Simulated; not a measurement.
# What PBE and CCSD(T) cost for C5H11Al

C5H11Al has 17 atoms, and is taken here as neutral and with spin multiplicity 1. A run at the CCSD(T)/def2-TZVPP level (351 basis functions) finished in 6.0 s, on one NVIDIA H100 GPU and 4 threads of an AMD EPYC 7R13 (Zen 3). Every run below took under ten seconds.

Neighbour distances: Al–C 1.97 Å, C–C 1.20 Å, C–H 1.07 to 1.10 Å. No bond of normal length joins C3H9Al and C2H2, which come within 2.57 Å. The geometry need not be a minimum. Single points, run with an electronic-structure code.

| Method | Basis | Energy (hartree) | Correlation energy (hartree) | HOMO–LUMO gap (eV) | Wall time | Hardware | Notes |
| --- | --- | --- | --- | --- | --- | --- | --- |
| BLYP-D4 | def2-TZVPP (351 functions) | −439.52346 | – | – | 1.9 s | 1 × NVIDIA H100 + 4 threads, AMD EPYC 7R13 (Zen 3) |  |
| PBE-D4 | def2-TZVPP (351 functions) | −439.19178 | – | – | 2.1 s | 1 × NVIDIA H100 + 4 threads, AMD EPYC 7R13 (Zen 3) |  |
| B97M-V | def2-TZVPP (351 functions) | −439.55417 | – | – | 2.5 s | 1 × NVIDIA H100 + 4 threads, AMD EPYC 7R13 (Zen 3) |  |
| r²SCAN-D4 | def2-TZVPP (351 functions) | −439.45473 | – | – | 2.1 s | 1 × NVIDIA H100 + 4 threads, AMD EPYC 7R13 (Zen 3) |  |
| HF | STO-3G (45 functions) | −432.39197 | – | – | 0.41 s | 4 threads, AMD EPYC 7R13 (Zen 3) |  |
| B3LYP-D4 | def2-TZVPP (351 functions) | −439.66360 | – | – | 1.8 s | 1 × NVIDIA H100 + 4 threads, AMD EPYC 7R13 (Zen 3) |  |
| PBE0-D4 | def2-TZVPP (351 functions) | −439.24624 | – | 6.72 | 2.1 s | 1 × NVIDIA H100 + 4 threads, AMD EPYC 7R13 (Zen 3) |  |
| ωB97M-V | def2-TZVPP (351 functions) | −439.47608 | – | – | 3.2 s | 1 × NVIDIA H100 + 4 threads, AMD EPYC 7R13 (Zen 3) |  |
| B2PLYP | def2-TZVPP (351 functions) | −439.29890 | – | – | 2.7 s | 1 × NVIDIA H100 + 4 threads, AMD EPYC 7R13 (Zen 3) | 10 frozen orbitals |
| MP2 | def2-QZVPP (685 functions) | −438.70303 | −1.00298 | – | 4.0 s | 1 × NVIDIA H100 + 4 threads, AMD EPYC 7R13 (Zen 3) | 10 frozen orbitals |
| RPA@PBE | def2-TZVPP (351 functions) | −439.23091 | −1.60421 | – | 5.5 s | 1 × NVIDIA H100 + 4 threads, AMD EPYC 7R13 (Zen 3) | 10 frozen orbitals |
| CCSD(T) | def2-TZVPP (351 functions) | −438.73035 | −1.04668 | – | 6.0 s | 1 × NVIDIA H100 + 4 threads, AMD EPYC 7R13 (Zen 3) | 10 frozen orbitals |

No ratio to PBE-D4/def2-TZVPP is drawn for the higher levels, because of different settings or a GPU on a shared host.

The CCSD(T)/def2-TZVPP run was launched with `dft run in.yaml --threads 4 --pin off --events-out ev --progress --plain --max-ram 46080MiB --backend cuda --devices 0, --max-vram 37GiB`.

Times are wall-clock times, each measured once on a host shared with other jobs, which makes it rough. Other jobs may have used the GPU too. The times of the program are those of a development build of December 2026. Unless noted, its times include a search for a lower state from other starts. Results belong to these settings; their convergence is not shown here.
